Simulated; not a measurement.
# The cost of calculations on C4H5ClF2O2

C4H5ClF2O2 (SMILES C=C(Cl)OC(F)(F)CO) has 14 atoms, and is taken here as neutral and with spin multiplicity 1. A run at the CCSD(T)/def2-SVP level (155 basis functions) took 69 s, on 4 threads of an Arm Neoverse V1. Every run below took under five minutes.

Neighbour distances include: C–Cl 1.76 Å, C–F 1.35 to 1.36 Å, C–O 1.36 to 1.40 Å, C–C 1.33 to 1.52 Å. Single points, run with an electronic-structure code. Hardware for each run: 4 threads of an Arm Neoverse V1.

| Method | Basis | Energy (hartree) | Correlation energy (hartree) | Wall time | Notes |
| --- | --- | --- | --- | --- | --- |
| MP2 | def2-TZVPP (360 functions) | −964.47580 | −1.80126 | 14 s | 13 frozen orbitals |
| CCSD(T) | def2-SVP (155 functions) | −963.40186 | −1.49289 | 69 s | 13 frozen orbitals |

No cost ratio is given, since the runs differ in settings.

Another geometry was used too. Neighbour distances include: C–Cl 1.73 Å, C–F 1.36 Å, C–O 1.36 to 1.39 Å, C–C 1.32 to 1.54 Å. Single point, computed with an electronic-structure code. Settings: def2-SVP (155 functions); no search from other starts. r²SCAN-D4 took 2.3 s on 4 threads of an Arm Neoverse V1. Result: energy −964.93243 hartree.

The CCSD(T)/def2-SVP run was launched with `dft run input.yaml --threads 4 --pin off --max-ram 7830MiB --events-out events.jsonl --progress --plain --runs-dir runs`.

Times are wall-clock times, each measured once on a host shared with other jobs, which makes it rough. The program was a development build of December 2026, and later builds may differ in speed. Unless noted, its times include a search for a lower state from other starts. The results hold for the settings shown, and need not be converged.
